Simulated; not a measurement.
# Zn36CO37 at 4 levels of theory: results, times and hardware

The system is a slab of composition Zn36CO37. A run at the HSE06-D3(BJ) level (74 atoms, 1×1×1 k mesh) finished in 5.9 min, on 8 threads of an Intel Xeon at 2.5 GHz (Skylake/Cascade Lake).

Cell: 74 atoms, edges of 9.750, 10.414 and 22.067 Å, angles of 90°. Single points, computed with an electronic-structure code. Settings: a 1×1×1 k mesh; no spin polarisation.

| Method | Basis | Gap (eV) | Largest force (eV/Å) | Wall time | Hardware | Notes |
| --- | --- | --- | --- | --- | --- | --- |
| PBE | PAW, 420 eV | 0.74 | 1.563 | 3.3 s | 1 × NVIDIA H100 + 4 threads, AMD EPYC 7R13 (Zen 3) | also forces |
| revPBE-D3(BJ) | PAW, 420 eV | 0.80 | 1.554 | 3.2 s | 1 × NVIDIA H100 + 4 threads, AMD EPYC 7R13 (Zen 3) | also forces |
| r²SCAN | PAW, 500 eV | 1.10 | 1.891 | 5.0 s | 1 × NVIDIA H100 + 4 threads, AMD EPYC 7R13 (Zen 3) | also forces |
| HSE06-D3(BJ) | PAW, 420 eV | 2.25 | – | 5.9 min | 8 threads, Intel Xeon at 2.5 GHz (Skylake/Cascade Lake) |  |
| HSE06-D3(BJ) | PAW, 420 eV | 2.25 | – | 15 s | 1 × NVIDIA H100 + 4 threads, AMD EPYC 7R13 (Zen 3) |  |

No ratio to PBE is drawn for r²SCAN, HSE06-D3(BJ) (CPU) or HSE06-D3(BJ) (GPU), since the runs differ in hardware or settings. From PBE to HSE06-D3(BJ) (CPU) the gap goes from 0.74 to 2.25 eV. The forces show that the atoms are well away from equilibrium.

The HSE06-D3(BJ) (CPU) run was launched with `dft run input.yaml --threads 8 --pin off --max-ram 15360MiB --backend cpu --events-out ev --progress --plain --runs-dir out`.

Times are wall-clock times, each measured once on a host shared with other jobs, which makes it rough. Other jobs may have used the GPU too. The times of the program are those of a development build of December 2026. Gaps lie between the cell's highest filled and lowest empty level on the k mesh. The results hold for the settings shown, and need not be converged.
